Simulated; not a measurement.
# What HF and r²SCAN cost for CH4BrNaSi2

CH4BrNaSi2 has 9 atoms, and is taken here as neutral and with spin multiplicity 1. A run at the r²SCAN-D4/def2-SVP level (117 basis functions) finished in 2.6 s, on 2 threads of an Arm Neoverse V2.

Neighbour distances include: Na–Br 2.63 Å, Si–Si 2.21 Å, Na–Si 2.85 Å, Si–C 1.91 Å. Single points, run with an electronic-structure code. Hardware for each run: 2 threads of an Arm Neoverse V2.
- r²SCAN-D4 (def2-SVP, 117 functions; no search from other starts): 2.6 s; energy −3355.27309 hartree
- HF (STO-3G, 54 functions): 0.24 s; energy −3315.40400 hartree

No ratio is drawn from the two times, since the runs differ in settings.

The r²SCAN-D4/def2-SVP run was launched with `dft run input.yaml --threads 2 --pin off --max-ram 4350MiB --events-out events.jsonl --progress --plain --runs-dir runs`.

Each time is the wall time of a single run on a host shared with other jobs, which makes it rough. The times of the program are those of a development build of December 2026. Unless noted, its times include a search for a lower state from other starts. The results hold for the settings shown, and need not be converged.
